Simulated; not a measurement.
How long does CCSD(T) take for CH4AlBSi?

CH4AlBSi has 8 atoms, and is taken here as neutral and with spin multiplicity 1. A run at the CCSD(T)/def2-TZVPP level (202 basis functions) took 43 s, on 2 threads of an Arm Neoverse V1. Every run below took under a minute.

Neighbour distances include: Al–Si 2.53 Å, Si–C 1.77 Å, Al–C 1.84 Å, Al–B 2.10 Å. Single points, computed with an electronic-structure code. Settings: def2-TZVPP (202 functions). Each one ran with 2 threads of an Arm Neoverse V1.

Method     Energy (hartree)  Correlation energy (hartree)  HOMO–LUMO gap (eV)  Wall time  Notes
PBE-D4     −596.83814        –                             –                   2.6 s
r²SCAN-D4  −597.11775        –                             –                   5.5 s
B3LYP-D4   −597.27616        –                             –                   3.5 s
PBE0-D4    −596.89496        –                             3.36                3.4 s
ωB97M-V    −597.14221        –                             –                   11 s
CCSD(T)    −596.16934        −0.50909                      –                   43 s       12 frozen orbitals

At the same numerical settings on the same kind of machine, r²SCAN-D4 took about 2.2 times as long as PBE-D4, ωB97M-V about 4.3 times and CCSD(T) about 17 times.

The CCSD(T) run was launched with:
    dft run in.yaml --threads 2 --pin off --events-out ev --progress --plain --max-ram 4352MiB

Each time is the wall time of a single run on a host shared with other jobs, which makes it rough. The program was a development build of December 2026, and later builds may differ in speed. Unless noted, its times include a search for a lower state from other starts. The results hold for the settings shown, and need not be converged.
